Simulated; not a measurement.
# Timings for SnSi2H5Cl: r²SCAN and PBE0

SnSi2H5Cl (SMILES [SiH3][SiH2][Sn][Cl]) has 9 atoms, and is taken here as neutral and with spin multiplicity 3, which need not be its ground state. A run at the PBE0/def2-TZVPD level (233 basis functions) took 9.0 s, on 2 threads of an Intel Xeon 6975P-C (Granite Rapids). Every run below took under ten seconds.

Neighbour distances: Sn–Cl 2.43 Å, Sn–Si 2.69 Å, Si–Si 2.35 Å, Si–H 1.49 to 1.50 Å. Single point, computed with an electronic-structure code. Settings: def2-TZVPD (233 functions); unrestricted; core potential. PBE0 took 9.0 s on 2 threads of an Intel Xeon 6975P-C (Granite Rapids). Result: energy −1256.12827 hartree.

Another geometry was used too. Neighbour distances: Sn–Cl 2.38 Å, Sn–Si 2.64 Å, Si–Si 2.34 Å, Si–H 1.46 to 1.49 Å. Single point, run with an electronic-structure code. Settings: def2-SVP (105 functions); unrestricted; no search from other starts; core potential. r²SCAN-D4 took 2.4 s on 2 threads of an Intel Xeon 6975P-C (Granite Rapids). Result: energy −1256.14767 hartree.

The PBE0/def2-TZVPD run was launched with `dft run input.yaml --threads 2 --pin off --max-ram 4350MiB --events-out events.jsonl --progress --plain --runs-dir runs`.

Times are wall-clock times, each measured once on a shared host, where other jobs can slow it. The program was a development build of December 2026, and later builds may differ in speed. Unless noted, its times include a search for a lower state from other starts. Results belong to these settings; their convergence is not shown here.
